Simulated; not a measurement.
# C2HFKNa at 2 levels of theory: results, times and hardware

C2HFKNa has 6 atoms, and is taken here as neutral and with spin multiplicity 1. A run at the r²SCAN-D4/def2-SVP level (86 basis functions) needed 2.8 s, on 2 threads of an Arm Neoverse V1.

Neighbour distances include: K–F 2.00 Å, K–C 2.68 to 2.94 Å, Na–C 2.16 to 2.77 Å, C–C 1.21 Å. Single points, run with an electronic-structure code. Hardware for each run: 2 threads of an Arm Neoverse V1.
- r²SCAN-D4 (def2-SVP, 86 functions; no search from other starts): 2.8 s; energy −938.39502 hartree
- HF (STO-3G, 38 functions): 0.16 s; energy −926.17151 hartree

No ratio is drawn from the two times, since the runs differ in settings.

The r²SCAN-D4/def2-SVP run was launched with `dft run input.yaml --threads 2 --pin off --max-ram 4350MiB --events-out events.jsonl --progress --plain --runs-dir runs`.

Each time is the wall time of a single run on a shared host, where other jobs can slow it. The times of the program are those of a development build of December 2026. Unless noted, its times include a search for a lower state from other starts. Results belong to these settings; their convergence is not shown here.
